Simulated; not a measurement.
# B16GeN15 at 4 levels of theory: results, times and hardware

The system is a supercell of composition B16GeN15 with a charge of −1 per cell. A run at the HSE06 level (32 atoms, 1×1×1 shifted k mesh) finished in 8.8 s, on 8 threads of an Arm Neoverse V1, building on an earlier run.

Cell: 32 atoms, edges of 6.277 Å, angles of 109.5°, 5.95 Å³ per atom. Single points with forces, computed with an electronic-structure code. Settings: a 1×1×1 shifted k mesh; no spin polarisation. Hardware for each run: 8 threads of an Arm Neoverse V1.
- LDA (plane waves to 420 eV with PAW (an earlier set)): 1.4 s; gap 5.14 eV, largest force 0.056 eV/Å
- PBE (plane waves to 550 eV with PAW (an earlier set)): 1.8 s; gap 5.19 eV, largest force 0.017 eV/Å
- r²SCAN (plane waves to 500 eV with PAW (an earlier set)): 2.4 s; gap 5.69 eV, largest force 0.369 eV/Å
- HSE06 (plane waves to 420 eV with PAW (an earlier set); started from an earlier run; also populations and analysis of states): 8.8 s; gap 6.57 eV, largest force 0.062 eV/Å

No ratio to PBE is drawn for r²SCAN or HSE06, since the runs differ in settings. The gap is 1.43 eV wider with HSE06 than with LDA.

The HSE06 run was launched with `dft run input.yaml --threads 8 --pin off --max-ram 19783MiB --backend cpu --events-out ev --progress --plain --runs-dir out`.

Each time is the wall time of a single run on a shared host, where other jobs can slow it. The times of the program are those of a development build of December 2026. Gaps lie between the cell's highest filled and lowest empty level on the k mesh. The 1×1×1 mesh is coarse, and a denser one would cost more. The results hold for the settings shown, and need not be converged.
